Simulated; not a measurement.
# Timings for C27H11N9S9: PBE and PBE0

C27H11N9S9 has 56 atoms, and is taken here with a charge of −1 and with spin multiplicity 2. A run at the PBE0-D4/def2-SVP level (721 basis functions) took 21 s, on one NVIDIA H100 GPU and 4 threads of an AMD EPYC 7R13 (Zen 3). Every run below took under a minute.

Neighbour distances: C–S 1.73 to 1.77 Å, C–N 1.31 to 1.37 Å, C–C 1.38 to 1.44 Å, C–H 1.10 Å. Single points, run with an electronic-structure code. Settings: def2-SVP (721 functions); unrestricted; no search from other starts; density fitting. Each run used one NVIDIA H100 GPU and 4 threads of an AMD EPYC 7R13 (Zen 3).

| Method | Energy (hartree) | Wall time | Notes |
| --- | --- | --- | --- |
| PBE-D4 | −5106.71131 | 12 s | started from an earlier run |
| PBE0-D4 | −5106.97242 | 21 s |  |

No cost ratio is given, since the runs differ in settings.

The PBE0-D4 run was launched with `dft run in.yaml --threads 4 --pin off --events-out ev --progress --plain --max-ram 66560MiB --backend cuda --devices 0, --max-vram 37GiB`.

Times are wall-clock times, each measured once on a host shared with other jobs, which makes it rough. Other jobs may have used the GPU too. The times of the program are those of a development build of December 2026. Results belong to these settings; their convergence is not shown here.
